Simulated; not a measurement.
# ZnGaH3S: results and run times by method

ZnGaH3S (SMILES [ZnH][S][GaH2]) has 6 atoms, and is taken here as neutral and with spin multiplicity 1. A run at the CCSD(T)/def2-TZVPP level (196 basis functions) took 16 s, on 4 threads of an Intel Xeon 6975P-C (Granite Rapids). Every run below took under a minute.

Neighbour distances: Ga–S 2.20 Å, Zn–S 2.17 Å, Ga–H 1.56 to 1.57 Å, Zn–H 1.53 Å. Single points, run with an electronic-structure code. Hardware for each run: 4 threads of an Intel Xeon 6975P-C (Granite Rapids).

| Method | Basis | Energy (hartree) | Correlation energy (hartree) | HOMO–LUMO gap (eV) | Dipole (D) | Wall time | Notes |
| --- | --- | --- | --- | --- | --- | --- | --- |
| BLYP-D4 | def2-TZVPP (196 functions) | −4104.46209 | – | 4.16 | – | 0.85 s |  |
| revPBE-D4 | def2-TZVPP (196 functions) | −4103.98395 | – | 4.32 | – | 0.80 s |  |
| B97M-V | def2-TZVPP (196 functions) | −4103.48539 | – | 4.64 | – | 2.9 s |  |
| r²SCAN-D4 | def2-TZVPP (196 functions) | −4104.25522 | – | 4.77 | 0.87 | 2.0 s | also forces |
| BHLYP-D4 | def2-TZVPP (196 functions) | −4104.24031 | – | 7.80 | – | 1.6 s |  |
| HSE06-D4 | def2-TZVPP (196 functions) | −4103.65512 | – | 5.36 | – | 1.8 s |  |
| PBE0-D4 | def2-TZVPP (196 functions) | −4103.66520 | – | 6.13 | – | 1.5 s |  |
| PBE-QIDH | def2-TZVPP (196 functions) | −4102.99148 | – | – | – | 2.3 s | 23 frozen orbitals |
| MP2 | def2-QZVPP (349 functions) | −4101.70034 | −1.21692 | – | – | 7.5 s | 23 frozen orbitals |
| RPA@PBE | def2-TZVPP (196 functions) | −4101.62613 | −1.32019 | – | – | 1.9 s | 23 frozen orbitals |
| CCSD(T) | def2-TZVPP (196 functions) | −4101.31571 | −0.92553 | – | – | 16 s | 23 frozen orbitals |

With matching settings and hardware, PBE-QIDH/def2-TZVPP took about 0.78 times as long as B97M-V/def2-TZVPP, RPA@PBE/def2-TZVPP about 0.65 times and CCSD(T)/def2-TZVPP about 5.3 times. A ratio under one can come from fewer iterations or a quieter host. No ratio to B97M-V/def2-TZVPP is drawn for MP2/def2-QZVPP, since the runs differ in settings.

The CCSD(T)/def2-TZVPP run was launched with `dft run in.yaml --threads 4 --pin off --events-out ev --progress --plain --max-ram 10444MiB`.

Times are wall-clock times, each measured once on a host shared with other jobs, which makes it rough. The times of the program are those of a development build of December 2026. Unless noted, its times include a search for a lower state from other starts. The results hold for the settings shown, and need not be converged.
